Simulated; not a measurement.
How long does r²SCAN take for C4H5BF2?

C4H5BF2 (SMILES C#CC(C)B(F)F) has 12 atoms, and is taken here as neutral and with spin multiplicity 1. A run at the r²SCAN-D4/def2-SVP level (123 basis functions) took 1.8 s, on 2 threads of an Intel Xeon at 2.7 GHz.

Neighbour distances: B–F 1.31 to 1.32 Å, C–C 1.20 to 1.54 Å, B–C 1.59 Å, C–H 1.05 to 1.10 Å. Single points, run with an electronic-structure code. Hardware for each run: 2 threads of an Intel Xeon at 2.7 GHz.

Method     Basis                     Energy (hartree)  Wall time  Notes
r²SCAN-D4  def2-SVP (123 functions)  −379.54270        1.8 s      no search from other starts
HF         STO-3G (40 functions)     −373.02736        0.37 s

No cost ratio is given, since the runs differ in settings.

The r²SCAN-D4/def2-SVP run was launched with:
    dft run input.yaml --threads 2 --pin off --max-ram 4350MiB --events-out events.jsonl --progress --plain --runs-dir runs

Times are wall-clock times, each measured once on a host shared with other jobs, which makes it rough. The program was a development build of December 2026, and later builds may differ in speed. Unless noted, its times include a search for a lower state from other starts. The results hold for the settings shown, and need not be converged.
